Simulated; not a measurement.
# Timings for MgAlH: PBE, CCSD(T) and more

MgAlH has 3 atoms, and is taken here with a charge of +1 and with spin multiplicity 4, which need not be its ground state. A run at the CCSD(T)/def2-QZVPP level (163 basis functions) finished in 10 s, on 4 threads of an Arm Neoverse V1. Every run below took under a minute.

Neighbour distances: Mg–Al 2.68 Å, Al–H 1.61 Å. Single points, run with an electronic-structure code. Settings: def2-QZVPP (163 functions); unrestricted.

| Method | Energy (hartree) | Correlation energy (hartree) | Wall time | Hardware | Notes |
| --- | --- | --- | --- | --- | --- |
| BLYP | −442.72761 | – | 17 s | 1 thread, Arm Neoverse V1 |  |
| PBE | −442.45557 | – | 14 s | 1 thread, Arm Neoverse V1 |  |
| B97M-V | −442.60723 | – | 50 s | 1 thread, Arm Neoverse V1 |  |
| r²SCAN | −442.66435 | – | 35 s | 1 thread, Arm Neoverse V1 |  |
| HF | −441.77916 | – | 4.7 s | 1 thread, Arm Neoverse V1 |  |
| B3LYP | −442.75444 | – | 9.0 s | 1 thread, Arm Neoverse V1 |  |
| PBE0 | −442.49514 | – | 9.0 s | 1 thread, Arm Neoverse V1 |  |
| ωB97M-V | −442.66763 | – | 19 s | 1 thread, Arm Neoverse V1 |  |
| B2PLYP | −442.47796 | – | 10 s | 1 thread, Arm Neoverse V1 | 10 frozen orbitals |
| CCSD(T) | −441.84596 | −0.06679 | 10 s | 4 threads, Arm Neoverse V1 | 10 frozen orbitals |

No ratio to PBE is drawn for the higher levels, because of different hardware or searches for a lower state.

The CCSD(T) run was launched with `dft run in.yaml --threads 4 --pin off --events-out ev --progress --plain --max-ram 9574MiB`.

Times are wall-clock times, each measured once on a shared host, where other jobs can slow it. The times of the program are those of a development build of December 2026. Unless noted, its times include a search for a lower state from other starts. The results hold for the settings shown, and need not be converged.
